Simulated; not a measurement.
# C2KO at 2 levels of theory: results, times and hardware

C2KO has 4 atoms, and is taken here as neutral and with spin multiplicity 2. A run at the r²SCAN-D4/def2-SVP level (66 basis functions) finished in 4.8 s, on 1 thread of an Arm Neoverse V1. Every run below took under ten seconds.

Neighbour distances: K–O 2.20 Å, K–C 2.45 to 3.40 Å, C–O 1.42 to 1.44 Å, C–C 1.36 Å. Single points, computed with an electronic-structure code. Settings: unrestricted. Each run used 1 thread of an Arm Neoverse V1.

| Method | Basis | Energy (hartree) | Wall time | Notes |
| --- | --- | --- | --- | --- |
| r²SCAN-D4 | def2-SVP (66 functions) | −750.86064 | 4.8 s | no search from other starts |
| HF | STO-3G (28 functions) | −741.51854 | 0.32 s |  |

No ratio is drawn from the two times, since the runs differ in settings.

The r²SCAN-D4/def2-SVP run was launched with `dft run input.yaml --threads 1 --pin off --max-ram 2610MiB --events-out events.jsonl --progress --plain --runs-dir runs`.

Each time is the wall time of a single run on a host shared with other jobs, which makes it rough. The program was a development build of December 2026, and later builds may differ in speed. Unless noted, its times include a search for a lower state from other starts. The results hold for the settings shown, and need not be converged.
